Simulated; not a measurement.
# WN2H4SO: results and run times by method

WN2H4SO (SMILES [NH2][W]([NH2])(=[O])=[S]) has 9 atoms, and is taken here as neutral and with spin multiplicity 3, which need not be its ground state. A run at the CCSD(T)/def2-SVP level (112 basis functions) took 3.3 min, on 2 threads of an Arm Neoverse V1. Every run below took under five minutes.

Neighbour distances: W–S 2.38 Å, W–O 1.71 Å, W–N 1.95 Å, N–H 1.02 Å. Single points, computed with an electronic-structure code. Settings: unrestricted; core potential. Each run used 2 threads of an Arm Neoverse V1.
- MP2 (def2-TZVPP, 247 functions; 8 frozen orbitals): 78 s; energy −651.49382 hartree, correlation energy −1.28932 hartree
- CCSD(T) (def2-SVP, 112 functions; 8 frozen orbitals): 3.3 min; energy −650.82629 hartree, correlation energy −1.02333 hartree

No cost ratio is given, since the runs differ in settings.

Another geometry was used too. Neighbour distances: W–S 2.15 Å, W–O 1.70 Å, W–N 1.94 Å, N–H 1.02 Å. Single point, run with an electronic-structure code. Settings: def2-TZVPD (239 functions); unrestricted; core potential. PBE0 took 2.0 min on 2 threads of an Arm Neoverse V1. Result: energy −652.22731 hartree.

The CCSD(T)/def2-SVP run was launched with `dft run input.yaml --threads 2 --pin off --max-ram 5220MiB --events-out events.jsonl --progress --plain --runs-dir runs`.

Each time is the wall time of a single run on a host shared with other jobs, which makes it rough. The times of the program are those of a development build of December 2026. Unless noted, its times include a search for a lower state from other starts. The results hold for the settings shown, and need not be converged.
